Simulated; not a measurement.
# BGeSiH: results and run times by method

BGeSiH (SMILES [BH]=[Ge]=[Si]) has 4 atoms, and is taken here as neutral and with spin multiplicity 3, which need not be its ground state. A geometry optimisation at the PBE0/def2-TZVP level (122 basis functions) finished in 2.1 min, on 1 thread of an Intel Xeon Platinum 8488C (Sapphire Rapids). Every run below took under five minutes.

Neighbour distances: Ge–Si 2.38 Å, B–Ge 1.87 Å, B–H 1.17 Å. Single points, run with an electronic-structure code. Settings: unrestricted. Hardware for each run: 1 thread of an AMD EPYC (Zen 3).
- r²SCAN-D4 (def2-SVP, 69 functions; no search from other starts): 13 s; energy −2391.35468 hartree
- HF (STO-3G, 33 functions): 13 s; energy −2362.09936 hartree

No ratio is drawn from the two times, since the runs differ in settings. ⟨S²⟩ of the unrestricted determinant reaches 2.23, against 2.00 for a pure spin state. A busy host probably lengthened the run of HF/STO-3G.

Neighbour distances at the start: Ge–Si 2.37 Å, B–Ge 1.87 Å, B–H 1.17 Å. Geometry optimisation, run with an electronic-structure code. Settings: def2-TZVP (122 functions); unrestricted. PBE0 took 2.1 min on 1 thread of an Intel Xeon Platinum 8488C (Sapphire Rapids). Result: energy −2391.37098 hartree, dipole 0.25 D.

The PBE0/def2-TZVP run was launched with `dft run in.yaml --threads 1 --pin off --events-out ev --progress --plain --max-ram 2176MiB`.

Each time is the wall time of a single run on a shared host, where other jobs can slow it. The times of the program are those of a development build of December 2026. Unless noted, its times include a search for a lower state from other starts. Results belong to these settings; their convergence is not shown here.
